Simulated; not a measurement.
# C4H5NS at 3 levels of theory: results, times and hardware

C4H5NS (SMILES N#CC1CC1S) has 11 atoms, and is taken here as neutral and with spin multiplicity 1. A run at the CCSD(T)/def2-SVP level (113 basis functions) took 13 s, on 2 threads of an Arm Neoverse V2.

Neighbour distances include: C–S 1.78 Å, C–N 1.16 Å, C–C 1.44 to 1.52 Å, S–H 1.35 Å. Single points, run with an electronic-structure code. Hardware for each run: 2 threads of an Arm Neoverse V2.
- MP2 (def2-TZVPP, 267 functions; 10 frozen orbitals): 7.2 s; energy −607.41485 hartree, correlation energy −1.00910 hartree
- CCSD(T) (def2-SVP, 113 functions; 10 frozen orbitals): 13 s; energy −606.93048 hartree, correlation energy −0.89710 hartree

No cost ratio is given, since the runs differ in settings.

Another geometry was used too. Neighbour distances include: C–S 1.80 Å, C–N 1.14 Å, C–C 1.42 to 1.51 Å, S–H 1.33 Å. Single point, computed with an electronic-structure code. Settings: def2-SVP (113 functions); no search from other starts. r²SCAN-D4 took 2.4 s on 2 threads of an Arm Neoverse V2. Result: energy −607.89312 hartree, HOMO–LUMO gap 5.64 eV.

The CCSD(T)/def2-SVP run was launched with `dft run input.yaml --threads 2 --pin off --max-ram 5220MiB --events-out events.jsonl --progress --plain --runs-dir runs`.

Each time is the wall time of a single run on a host shared with other jobs, which makes it rough. The program was a development build of December 2026, and later builds may differ in speed. Unless noted, its times include a search for a lower state from other starts. Results belong to these settings; their convergence is not shown here.
